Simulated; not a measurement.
# How long does HSE06 take for ZrNi?

The system is a crystal of composition ZrNi. A run at the HSE06 level (4 atoms, 6×6×4 k mesh) took 46 s, on 4 threads of an Arm Neoverse V2. Every run below took under five minutes.

Cell: 4 atoms, space group Cmcm, edges of 5.200, 5.200 and 4.021 Å, angles of 90°, 90° and 143.5°, 16.15 Å³ per atom. Single points with forces and stress, run with an electronic-structure code. Settings: no spin polarisation.

| Method | Basis | k mesh | Gap (eV) | Pressure (GPa) | Largest force (eV/Å) | Wall time | Hardware |
| --- | --- | --- | --- | --- | --- | --- | --- |
| PBEsol | PAW (an earlier set), 420 eV | 6×6×4 | none | 0.0 | 0.039 | 2.4 s | 2 threads, Intel Xeon at 2.3 GHz |
| r²SCAN | PAW (an earlier set), 500 eV | 14×14×10 | none | 3.7 | 0.058 | 40 s | 2 threads, Intel Xeon Platinum 8488C (Sapphire Rapids) |
| HSE06 | PAW (an earlier set), 420 eV | 6×6×4 | none | 2.7 | 0.093 | 46 s | 4 threads, Arm Neoverse V2 |

No ratio to PBEsol is drawn for r²SCAN or HSE06, since the runs differ in hardware or settings.

Starting cell: 4 atoms, space group Cmcm, edges of 5.279, 5.279 and 4.037 Å, angles of 90°, 90° and 144°, 16.53 Å³ per atom. Relaxations of cell and atoms, computed with an electronic-structure code. Further output: fields on a grid. Settings: a 14×14×10 k mesh; no spin polarisation. Each one ran with 2 threads of an Intel Xeon Platinum 8488C (Sapphire Rapids).

| Method | Basis | Relaxed volume (Å³/atom) | Gap (eV) | Wall time |
| --- | --- | --- | --- | --- |
| PBE | PAW (an earlier set), 420 eV | 16.80 | none | 2.1 min |
| r²SCAN | PAW (an earlier set), 500 eV | 16.55 | none | 3.2 min |

No cost ratio is given, since the runs differ in settings.

The HSE06 run was launched with `dft run input.yaml --threads 4 --pin off --max-ram 10240MiB --backend cpu --events-out ev --progress --plain --runs-dir out`.

Times are wall-clock times, each measured once on a shared host, where other jobs can slow it. The times of the program are those of a development build of December 2026. The results hold for the settings shown, and need not be converged.
